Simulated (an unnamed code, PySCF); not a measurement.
# How long does CCSD(T) take for C7H9N?

C7H9N (SMILES N#CC1=CCCCC1) has 17 atoms, and is taken here as neutral and with spin multiplicity 1. A run at the CCSD(T)/def2-TZVPP level (374 basis functions) needed 22 s in the unnamed code, on one NVIDIA H100 GPU and 2 threads of an AMD EPYC 7R13 (Zen 3).

Neighbour distances: C–N 1.15 Å, C–C 1.34 to 1.52 Å, C–H 1.09 to 1.10 Å. Single points, run with the unnamed code. Each one ran with one NVIDIA H100 GPU and 2 threads of an AMD EPYC 7R13 (Zen 3).

| Method | Basis | Energy (hartree) | Correlation energy (hartree) | HOMO–LUMO gap (eV) | Dipole (D) | Wall time | Notes |
| --- | --- | --- | --- | --- | --- | --- | --- |
| BLYP-D4 | def2-TZVPP (374 functions) | −326.90083 | – | 4.44 | – | 2.0 s |  |
| revPBE-D4 | def2-TZVPP (374 functions) | −326.96884 | – | 4.47 | – | 1.7 s |  |
| B97M-V | def2-TZVPP (374 functions) | −327.02037 | – | 4.90 | – | 2.9 s |  |
| r²SCAN-D4 | def2-TZVPP (374 functions) | −326.82153 | – | 4.80 | 5.03 | 2.9 s | also forces |
| BHLYP-D4 | def2-TZVPP (374 functions) | −326.82849 | – | 8.54 | – | 2.3 s |  |
| HSE06-D4 | def2-TZVPP (374 functions) | −326.61138 | – | 5.72 | – | 2.2 s |  |
| PBE0-D4 | def2-TZVPP (374 functions) | −326.63128 | – | 6.49 | – | 1.8 s |  |
| B2PLYP | def2-TZVPP (374 functions) | −326.72639 | – | – | – | 4.0 s | 8 frozen orbitals |
| MP2 | def2-QZVPP (726 functions) | −326.29756 | −1.41047 | – | – | 6.5 s | 8 frozen orbitals |
| RPA@PBE | def2-TZVPP (374 functions) | −326.93391 | −2.13537 | – | – | 6.0 s | 8 frozen orbitals |
| CCSD(T) | def2-TZVPP (374 functions) | −326.31063 | −1.43719 | – | – | 22 s | 8 frozen orbitals |

No ratio to BLYP-D4/def2-TZVPP is drawn for the higher levels, because of different settings or a GPU on a shared host.

Neighbour distances: C–N 1.15 Å, C–C 1.34 to 1.52 Å, C–H 1.09 to 1.10 Å. Single points, run with PySCF 2.14.0. Settings: def2-SVP (157 functions). Hardware for each run: 1 thread of an Intel Xeon at 2.7 GHz.

| Method | Energy (hartree) | HOMO–LUMO gap (eV) | Dipole (D) | Notes |
| --- | --- | --- | --- | --- |
| PBE | −326.22395 | 4.51 | 4.54 |  |
| r²SCAN | −326.45227 | 4.85 | 4.74 |  |
| B3LYP | −326.65479 | 6.15 | 4.57 |  |
| B2PLYP | −326.29319 | – | – | 8 frozen orbitals |

The CCSD(T)/def2-TZVPP run was launched with `dft run in.yaml --threads 2 --pin off --events-out ev --progress --plain --max-ram 20480MiB --backend cuda --devices 0, --max-vram 18GiB`.

Times are wall-clock times, each measured once on a host shared with other jobs, which makes it rough. Other jobs may have used the GPU too. The times of the unnamed code are those of a development build of December 2026. Unless noted, its times include a search for a lower state from other starts. Results belong to these settings; their convergence is not shown here.
